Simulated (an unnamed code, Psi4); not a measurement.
# CHO2S: results and run times by method

CHO2S has 5 atoms, and is taken here with a charge of −1 and with spin multiplicity 1. A run at the CCSD(T)/def2-TZVPPD level (185 basis functions) finished in 57 s in the unnamed code, on 2 threads of an Arm Neoverse V1.

Neighbour distances: C–S 1.73 Å, C–O 1.21 to 1.39 Å, O–H 0.97 Å. Single points, run with the unnamed code. Hardware for each run: 2 threads of an Arm Neoverse V1.

| Method | Basis | Energy (hartree) | Correlation energy (hartree) | Wall time | Notes |
| --- | --- | --- | --- | --- | --- |
| BLYP-D4 | def2-TZVPPD (185 functions) | −587.51209 | – | 2.2 s |  |
| PBE-D4 | def2-TZVPPD (185 functions) | −587.17028 | – | 1.9 s |  |
| B97M-V | def2-TZVPPD (185 functions) | −587.38132 | – | 8.0 s |  |
| r²SCAN-D4 | def2-TZVPPD (185 functions) | −587.41162 | – | 4.0 s |  |
| B3LYP-D4 | def2-TZVPPD (185 functions) | −587.55379 | – | 3.2 s |  |
| HSE06-D4 | def2-TZVPPD (185 functions) | −587.17435 | – | 3.3 s |  |
| ωB97M-V | def2-TZVPPD (185 functions) | −587.45883 | – | 8.0 s |  |
| B2PLYP | def2-TZVPPD (185 functions) | −587.27869 | – | 5.0 s | 8 frozen orbitals |
| MP2 | def2-QZVPPD (307 functions) | −586.75113 | −0.87274 | 12 s | 8 frozen orbitals |
| CCSD(T) | def2-TZVPPD (185 functions) | −586.72040 | −0.86019 | 57 s | 8 frozen orbitals |

At the same numerical settings on the same kind of machine, ωB97M-V/def2-TZVPPD took about 4.2 times as long as PBE-D4/def2-TZVPPD, B2PLYP/def2-TZVPPD about 2.6 times and CCSD(T)/def2-TZVPPD about 30 times. No ratio to PBE-D4/def2-TZVPPD is drawn for MP2/def2-QZVPPD, since the runs differ in settings.

Another geometry was used too. Neighbour distances: C–S 1.67 Å, C–O 1.22 to 1.39 Å, O–H 0.97 Å. Single points, run with Psi4 1.11. Settings: def2-SVPD (101 functions). Hardware for each run: 1 thread of an Intel Xeon Platinum 8259CL (Cascade Lake).

| Method | Energy (hartree) | Correlation energy (hartree) | HOMO–LUMO gap (eV) | Notes |
| --- | --- | --- | --- | --- |
| TPSSh | −587.19356 | – | 4.35 |  |
| DSD-PBEP86 | −586.51806 | – | – | 8 frozen orbitals |
| MP3 | −586.17487 | −0.66911 | – | 8 frozen orbitals |

The CCSD(T)/def2-TZVPPD run was launched with `dft run in.yaml --threads 2 --pin off --events-out ev --progress --plain --max-ram 5222MiB`.

Times are wall-clock times, each measured once on a shared host, where other jobs can slow it. The times of the unnamed code are those of a development build of December 2026. Unless noted, its times include a search for a lower state from other starts. The results hold for the settings shown, and need not be converged.
